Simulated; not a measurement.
# What LDA and r²SCAN cost for RhN

The system is a crystal of composition RhN. A run at the r²SCAN level (4 atoms, 12×12×8 k mesh) needed 7.6 s, on 2 threads of an Arm Neoverse V1. Every run below took under ten seconds.

Cell: 4 atoms, space group P6_3/mmc, edges of 3.040, 3.040 and 5.114 Å, angles of 90°, 90° and 120°, 10.23 Å³ per atom. Single points with forces, stress and populations, run with an electronic-structure code. Settings: a 12×12×8 k mesh; no spin polarisation. Each run used 2 threads of an Arm Neoverse V1.

| Method | Basis | Gap (eV) | Pressure (GPa) | Wall time | Notes |
| --- | --- | --- | --- | --- | --- |
| LDA | PAW, 420 eV | none | −17.4 | 3.4 s |  |
| PBEsol | PAW, 420 eV | none | −10.8 | 3.5 s |  |
| r²SCAN | PAW, 500 eV | none | −5.4 | 7.6 s | also fields on a grid |

No ratio to LDA is drawn for r²SCAN, since the runs differ in settings.

The r²SCAN run was launched with `dft run input.yaml --threads 2 --pin off --max-ram 2662MiB --backend cpu --events-out ev --progress --plain --runs-dir out`.

Times are wall-clock times, each measured once on a host shared with other jobs, which makes it rough. The times of the program are those of a development build of December 2026. The results hold for the settings shown, and need not be converged.
